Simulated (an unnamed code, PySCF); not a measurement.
C5H5O2P at 4 levels of theory: results, times and hardware

C5H5O2P (SMILES CC(=O)c1cpco1) has 13 atoms, and is taken here as neutral and with spin multiplicity 1. A run at the CCSD(T)/def2-SVP level (141 basis functions) finished in 29 s in the unnamed code, on 4 threads of an Arm Neoverse V1.

Neighbour distances: C–P 1.73 to 1.78 Å, C–O 1.22 to 1.36 Å, C–C 1.37 to 1.51 Å, C–H 1.09 to 1.10 Å. Single points, computed with the unnamed code. Hardware for each run: 4 threads of an Arm Neoverse V1.

Method   Basis                       Energy (hartree)  Correlation energy (hartree)  Wall time  Notes
MP2      def2-TZVPP (329 functions)  −684.22448        −1.40387                      9.6 s      12 frozen orbitals
CCSD(T)  def2-SVP (141 functions)    −683.53321        −1.22642                      29 s       12 frozen orbitals

No ratio is drawn from the two times, since the runs differ in settings.

Another geometry was used too. Neighbour distances: C–P 1.72 to 1.76 Å, C–O 1.21 to 1.34 Å, C–C 1.37 to 1.51 Å, C–H 1.07 to 1.09 Å. NMR calculation with fields on a grid, computed with PySCF 2.14.0 (with in-house routines). Settings: pcSseg-1 (168 functions); density fitting; X3LYP. Result: mean C shielding 36.8 ppm, mean H shielding 26.78 ppm, HOMO–LUMO gap 5.16 eV.

Neighbour distances: C–P 1.72 to 1.76 Å, C–O 1.21 to 1.34 Å, C–C 1.37 to 1.51 Å, C–H 1.07 to 1.09 Å. Single point, run with the unnamed code. Settings: def2-SVP (141 functions); no search from other starts. r²SCAN-D4 took 1.9 s on 4 threads of an Arm Neoverse V1. Result: energy −684.74622 hartree.

The CCSD(T)/def2-SVP run was launched with:
    dft run input.yaml --threads 4 --pin off --max-ram 7830MiB --events-out events.jsonl --progress --plain --runs-dir runs

Times are wall-clock times, each measured once on a shared host, where other jobs can slow it. The times of the unnamed code are those of a development build of December 2026. Unless noted, its times include a search for a lower state from other starts. Results belong to these settings; their convergence is not shown here.
